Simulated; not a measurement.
# CHB2N: results and run times by method

CHB2N has 5 atoms, and is taken here as neutral and with spin multiplicity 1. A run at the B3LYP-D4/def2-TZVPP level (138 basis functions) needed 19 s, on 2 threads of an Arm Neoverse V1.

Neighbour distances: B–N 1.30 Å, B–C 1.37 Å, B–B 1.56 Å, C–H 1.07 Å. Single points, computed with an electronic-structure code. Settings: def2-TZVPP (138 functions). Each run used 2 threads of an Arm Neoverse V1.
- PBE-D4: 11 s; energy −142.78422 hartree
- r²SCAN-D4: 86 s; energy −142.87744 hartree
- B3LYP-D4: 19 s; energy −142.98294 hartree
- PBE0-D4: 7.5 s; energy −142.76993 hartree, HOMO–LUMO gap 1.57 eV
- ωB97M-V: 88 s; energy −142.89490 hartree

On like hardware and at like settings, r²SCAN-D4 took about 8.1 times as long as PBE-D4, and ωB97M-V about 8.4 times.

The B3LYP-D4 run was launched with `dft run in.yaml --threads 2 --pin off --events-out ev --progress --plain --max-ram 4352MiB`.

Times are wall-clock times, each measured once on a shared host, where other jobs can slow it. The program was a development build of December 2026, and later builds may differ in speed. Unless noted, its times include a search for a lower state from other starts. The results hold for the settings shown, and need not be converged.
